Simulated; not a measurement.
# What HF and r²SCAN cost for C4H3F

C4H3F (SMILES [CH+]=C=C([CH2])F) has 8 atoms, and is taken here with a charge of +1 and with spin multiplicity 2. A run at the r²SCAN-D4/def2-SVP level (85 basis functions) needed 1.0 s, on 2 threads of an Intel Xeon 6975P-C (Granite Rapids). Every run below took under ten seconds.

Neighbour distances: C–F 1.30 Å, C–C 1.22 to 1.40 Å, C–H 1.06 to 1.09 Å. Single points, run with an electronic-structure code. Settings: unrestricted. Hardware for each run: 2 threads of an Intel Xeon 6975P-C (Granite Rapids).
- r²SCAN-D4 (def2-SVP, 85 functions; no search from other starts): 1.0 s; energy −253.29849 hartree
- HF (STO-3G, 28 functions): 0.12 s; energy −249.02123 hartree

No ratio is drawn from the two times, since the runs differ in settings. ⟨S²⟩ of the unrestricted determinant reaches 1.03, against 0.75 for a pure spin state.

The r²SCAN-D4/def2-SVP run was launched with `dft run input.yaml --threads 2 --pin off --max-ram 4350MiB --events-out events.jsonl --progress --plain --runs-dir runs`.

Times are wall-clock times, each measured once on a host shared with other jobs, which makes it rough. The program was a development build of December 2026, and later builds may differ in speed. Unless noted, its times include a search for a lower state from other starts. The results hold for the settings shown, and need not be converged.
